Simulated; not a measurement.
# In27P26S at 2 levels of theory: results, times and hardware

The system is a supercell of composition In27P26S with a charge of −1 per cell. A run at the HSE06 level (54 atoms, 1×1×1 shifted k mesh) finished in 87 s, on one NVIDIA H100 GPU and 2 threads of an AMD EPYC 7R13 (Zen 3), building on an earlier run. Every run below took under five minutes.

Cell: 54 atoms, edges of 12.533 Å, angles of 60°, 25.78 Å³ per atom. Single points with forces, run with an electronic-structure code. Settings: spin-polarised; total moment held. Hardware for each run: one NVIDIA H100 GPU and 2 threads of an AMD EPYC 7R13 (Zen 3).
- r²SCAN (plane waves to 500 eV with PAW (an earlier set); 2×2×2 shifted mesh): 13 s; no gap, largest force 0.078 eV/Å, net moment 2.00 μB
- HSE06 (plane waves to 420 eV with PAW (an earlier set); 1×1×1 shifted mesh; started from an earlier run; also populations, field gradients and analysis of states): 87 s; largest force 0.085 eV/Å

No cost ratio is given, since the runs differ in settings. At one k point in this cell, the results of HSE06 may be off.

Times are wall-clock times, each measured once on a shared host, where other jobs can slow it. Other jobs may have used the GPU too. The program was a development build of December 2026, and later builds may differ in speed. With spin, its times can include a search for a lower state. Results belong to these settings; their convergence is not shown here.
